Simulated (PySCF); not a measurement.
# C6H10O at 3 levels of theory: results, times and hardware

C6H10O (SMILES COCC1C=CC1) has 17 atoms, and is taken here as neutral and with spin multiplicity 1. An NMR calculation at the PBE0/pcSseg-1 level (169 basis functions) finished in 11 s in PySCF, on 1 thread of an AMD EPYC 9R45 (Zen 5). Every run below took under a minute.

Neighbour distances: C–O 1.40 to 1.41 Å, C–C 1.33 to 1.55 Å, C–H 1.07 to 1.10 Å. NMR calculations, run with PySCF 2.14.0 (with in-house routines). Settings: density fitting. Each run used 1 thread of an AMD EPYC 9R45 (Zen 5).

| Method | Basis | Mean C shielding (ppm) | Mean H shielding (ppm) | HOMO–LUMO gap (eV) | Wall time | Notes |
| --- | --- | --- | --- | --- | --- | --- |
| revPBE | Sadlej pVTZ (258 functions) | 111.1 | 27.89 | 4.88 | 50 s | also field gradients and a triplet excitation |
| PBE0 | pcSseg-1 (169 functions) | 101.8 | 27.86 | 7.37 | 11 s | also field gradients |
| mPW1PW91 | pcSseg-1 (169 functions) | 101.0 | 27.87 | 7.41 | 9.8 s | continuum solvent, benzene |

No ratio to revPBE is drawn for PBE0/pcSseg-1 or mPW1PW91/pcSseg-1, since the runs differ in settings.

Times are wall-clock times, each measured once on a shared host, where other jobs can slow it. The results hold for the settings shown, and need not be converged.
